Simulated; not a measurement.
# The cost of calculations on GeSiH4OCl4

GeSiH4OCl4 has 11 atoms, and is taken here as neutral and with spin multiplicity 1. A run at the CCSD(T)/def2-TZVPP level took 7.7 s, on one NVIDIA H100 GPU and 2 threads of an AMD EPYC 7R13 (Zen 3). Every run below took under ten seconds.

Neighbour distances include: Ge–Cl 2.13 to 2.63 Å, Ge–O 1.86 Å, Si–O 1.73 Å, Cl–H 1.56 Å. The geometry comes from a search for a transition state. Single points, computed with an electronic-structure code. Settings: def2-TZVPP. Hardware for each run: one NVIDIA H100 GPU and 2 threads of an AMD EPYC 7R13 (Zen 3).

| Method | Energy (hartree) | Dipole (D) | Wall time | Notes |
| --- | --- | --- | --- | --- |
| LDA | −4274.39549 | 3.16 | 2.6 s | also forces |
| PBE-D4 | −4283.91815 | 3.11 | 2.4 s | also forces |
| B97M-V | −4284.24033 | 3.07 | 4.5 s | also forces |
| r²SCAN-D4 | −4285.01894 | 3.21 | 3.1 s | also forces |
| B3LYP-D4 | −4285.34785 | 3.24 | 3.3 s | also forces |
| PBE0-D4 | −4284.14476 | 3.27 | 3.0 s | also forces |
| ωB97M-V | −4284.95253 | 3.26 | 4.9 s | also forces |
| B2PLYP | −4284.10067 | – | 3.0 s |  |
| MP2 | −4281.01681 | – | 2.4 s |  |
| CCSD(T) | −4281.15076 | – | 7.7 s |  |

No ratio to PBE-D4 is drawn for the higher levels, because of different settings or a GPU on a shared host.

Each time is the wall time of a single run on a shared host, where other jobs can slow it. Other jobs may have used the GPU too. The times of the program are those of a development build of December 2026. Unless noted, its times include a search for a lower state from other starts. The results hold for the settings shown, and need not be converged.
